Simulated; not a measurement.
# The cost of calculations on C4H6F2Si

C4H6F2Si (SMILES F[Si]1(F)CC=CC1) has 13 atoms, and is taken here as neutral and with spin multiplicity 1. A geometry optimisation at the B3LYP-D4/def2-TZVP level (259 basis functions) took 37 s, on 4 threads of an Intel Xeon at 2.7 GHz.

Neighbour distances at the start: Si–F 1.63 Å, Si–C 1.88 Å, C–C 1.35 to 1.52 Å, C–H 1.10 to 1.11 Å. Geometry optimisations, run with an electronic-structure code.
- LDA (def2-SVP, 132 functions): 5.3 s on 4 threads of an AMD EPYC 7B13 (Zen 3); energy −641.09772 hartree, dipole 2.03 D
- r²SCAN-D4 (def2-TZVP, 259 functions): 37 s on 4 threads of an Intel Xeon at 2.7 GHz; energy −645.31360 hartree, dipole 1.99 D
- HF (6-31G*, 121 functions): 9.5 s on 4 threads of an AMD EPYC 7B13 (Zen 3); energy −642.89658 hartree, dipole 2.17 D
- B3LYP-D4 (def2-TZVP, 259 functions): 37 s on 4 threads of an Intel Xeon at 2.7 GHz; energy −645.55301 hartree, dipole 2.08 D
- PBE0-D4 (def2-TZVP, 259 functions): 26 s on 4 threads of an AMD EPYC 9R14 (Zen 4); energy −645.01920 hartree, dipole 2.08 D

No ratio to LDA/def2-SVP is drawn for r²SCAN-D4/def2-TZVP, B3LYP-D4/def2-TZVP or PBE0-D4/def2-TZVP, since the runs differ in hardware and settings.

The B3LYP-D4/def2-TZVP run was launched with `dft run input.yaml --threads 4 --pin off --max-ram 10240MiB --backend cpu --events-out ev --progress --plain --runs-dir out`.

Times are wall-clock times, each measured once on a host shared with other jobs, which makes it rough. The times of the program are those of a development build of December 2026. Unless noted, its times include a search for a lower state from other starts. The results hold for the settings shown, and need not be converged.
